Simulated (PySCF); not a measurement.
# What PBE and PBE0 cost for C5H14AlN

C5H14AlN (SMILES C=[CH][AlH-]([NH3+])[CH](C)C) has 21 atoms, and is taken here as neutral and with spin multiplicity 1. An NMR calculation at the PBE0/pcSseg-1 level (196 basis functions) took 99 s in PySCF, on 1 thread of an Intel Xeon at 2.5 GHz. Every run below took under five minutes.

Neighbour distances include: Al–N 2.08 Å, Al–C 1.98 to 2.00 Å, C–C 1.34 to 1.53 Å, Al–H 1.61 Å. NMR calculations, run with PySCF 2.14.0 (with in-house routines). Settings: pcSseg-1 (196 functions); density fitting. Hardware for each run: 1 thread of an Intel Xeon at 2.5 GHz.

| Method | Mean C shielding (ppm) | Mean H shielding (ppm) | HOMO–LUMO gap (eV) | Wall time | Notes |
| --- | --- | --- | --- | --- | --- |
| PBE | 109.3 | 28.69 | 4.10 | 2.0 min |  |
| PBE0 | 113.9 | 28.79 | 6.22 | 99 s | also field gradients |

No ratio is drawn from the two times, since the runs differ in settings.

Each time is the wall time of a single run on a shared host, where other jobs can slow it. Results belong to these settings; their convergence is not shown here.
